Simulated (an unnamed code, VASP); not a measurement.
# What r²SCAN cost for Cd2H

The system is a crystal of composition Cd2H. A relaxation of cell and atoms at the r²SCAN level (3 atoms, 12×12×10 k mesh) needed 86 s in the unnamed code, on 1 thread of an Arm Neoverse V1.

Starting cell: 3 atoms, space group P-3m1, edges of 3.546, 3.546 and 4.577 Å, angles of 90°, 90° and 120°, 16.61 Å³ per atom. Relaxation of cell and atoms, computed with the unnamed code. Settings: plane waves to 500 eV with PAW; a 12×12×10 k mesh; no spin polarisation. r²SCAN took 86 s on 1 thread of an Arm Neoverse V1. Result: relaxed volume 16.65 Å³/atom, no gap.

Another cell: 3 atoms, space group P-3m1, edges of 3.597, 3.597 and 4.591 Å, angles of 90°, 90° and 120°, 17.14 Å³ per atom. Single point with forces, stress and fields on a grid, run with VASP 6.6.1. Settings: plane waves to 520 eV with PAW (Cd, H); a 9×9×4 k mesh; no spin polarisation; PBE. Result: no gap, pressure 0.3 GPa.

The r²SCAN run was launched with `dft run input.yaml --threads 1 --pin off --max-ram 2560MiB --backend cpu --events-out ev --progress --plain --runs-dir out`.

Each time is the wall time of a single run on a host shared with other jobs, which makes it rough. The times of the unnamed code are those of a development build of December 2026. Results belong to these settings; their convergence is not shown here.
